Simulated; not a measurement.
# How long does CCSD(T) take for In2S3?

In2S3 has 5 atoms, and is taken here as neutral and with spin multiplicity 1. A run at the CCSD(T)/def2-TZVP level (211 basis functions) needed 1.9 min, on 4 threads of an Intel Xeon Platinum 8259CL (Cascade Lake), building on an earlier run. Every run below took under five minutes.

Neighbour distances: In–S 2.43 to 2.56 Å, S–S 2.04 Å. Single points, run with an electronic-structure code. Settings: def2-TZVP (211 functions); no search from other starts; core potential; started from an earlier run. Hardware for each run: 4 threads of an Intel Xeon Platinum 8259CL (Cascade Lake).

| Method | Energy (hartree) | Correlation energy (hartree) | HOMO–LUMO gap (eV) | Dipole (D) | Wall time | Notes |
| --- | --- | --- | --- | --- | --- | --- |
| PBE-D4 | −1574.54174 | – | 0.58 | 0.56 | 2.7 s | also forces |
| r²SCAN-D4 | −1575.08531 | – | 0.69 | – | 4.7 s |  |
| B3LYP-D4 | −1575.21629 | – | 1.72 | – | 4.3 s |  |
| LC-ωPBE | −1574.66065 | – | 5.28 | – | 3.8 s |  |
| PBE0-D4 | −1574.60897 | – | 2.06 | – | 6.0 s |  |
| CCSD(T) | −1572.28667 | −1.15398 | – | – | 1.9 min | 23 frozen orbitals |

No ratio to PBE-D4 is drawn for the higher levels, since the runs differ in settings.

The CCSD(T) run was launched with `dft run in.yaml --threads 4 --pin off --events-out ev --progress --plain --max-ram 4787MiB`.

Times are wall-clock times, each measured once on a shared host, where other jobs can slow it. The times of the program are those of a development build of December 2026. Results belong to these settings; their convergence is not shown here.
